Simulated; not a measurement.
How long does B3LYP take for CH6AlBSe?

CH6AlBSe (SMILES B[Se][AlH][CH3]) has 10 atoms, and is taken here as neutral and with spin multiplicity 1. A geometry optimisation at the B3LYP-D4/def2-SVP level (108 basis functions) needed 3.8 min, on 2 threads of an Arm Neoverse N1. Every run below took under five minutes.

Neighbour distances at the start include: Al–Se 2.39 Å, B–Se 1.97 Å, Al–C 1.95 Å, Al–H 1.62 Å. Geometry optimisation, computed with an electronic-structure code. Settings: def2-SVP (108 functions). B3LYP-D4 took 3.8 min on 2 threads of an Arm Neoverse N1. Result: energy −2710.25083 hartree, dipole 0.91 D.

Neighbour distances at the start include: Al–Se 2.39 Å, B–Se 1.97 Å, Al–C 1.95 Å, Al–H 1.62 Å. Geometry optimisation, run with an electronic-structure code. Settings: def2-SVP (108 functions). PBE-D4 took 20 s on 4 threads of an Arm Neoverse V2. Result: energy −2709.57459 hartree, dipole 0.91 D.

The B3LYP-D4 run was launched with:
    dft run input.yaml --threads 2 --pin off --max-ram 3072MiB --backend cpu --events-out ev --progress --plain --runs-dir out

Times are wall-clock times, each measured once on a host shared with other jobs, which makes it rough. The times of the program are those of a development build of December 2026. Unless noted, its times include a search for a lower state from other starts. Results belong to these settings; their convergence is not shown here.
